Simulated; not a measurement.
# What HF and r²SCAN cost for CHFGeO

CHFGeO has 5 atoms, and is taken here with a charge of +1 and with spin multiplicity 2. A run at the r²SCAN-D4/def2-SVP level (79 basis functions) took 7.2 s, on 1 thread of an Intel Xeon at 2.5 GHz (Skylake/Cascade Lake). Every run below took under ten seconds.

Neighbour distances: Ge–C 1.98 Å, C–F 1.37 Å, C–O 1.26 Å, O–H 0.99 Å. Single points, run with an electronic-structure code. Settings: unrestricted. Each one ran with 1 thread of an Intel Xeon at 2.5 GHz (Skylake/Cascade Lake).
- r²SCAN-D4 (def2-SVP, 79 functions; no search from other starts): 7.2 s; energy −2289.88880 hartree
- HF (STO-3G, 34 functions): 3.6 s; energy −2261.34892 hartree

No cost ratio is given, since the runs differ in settings.

The r²SCAN-D4/def2-SVP run was launched with `dft run input.yaml --threads 1 --pin off --max-ram 2610MiB --events-out events.jsonl --progress --plain --runs-dir runs`.

Times are wall-clock times, each measured once on a shared host, where other jobs can slow it. The program was a development build of December 2026, and later builds may differ in speed. Unless noted, its times include a search for a lower state from other starts. The results hold for the settings shown, and need not be converged.
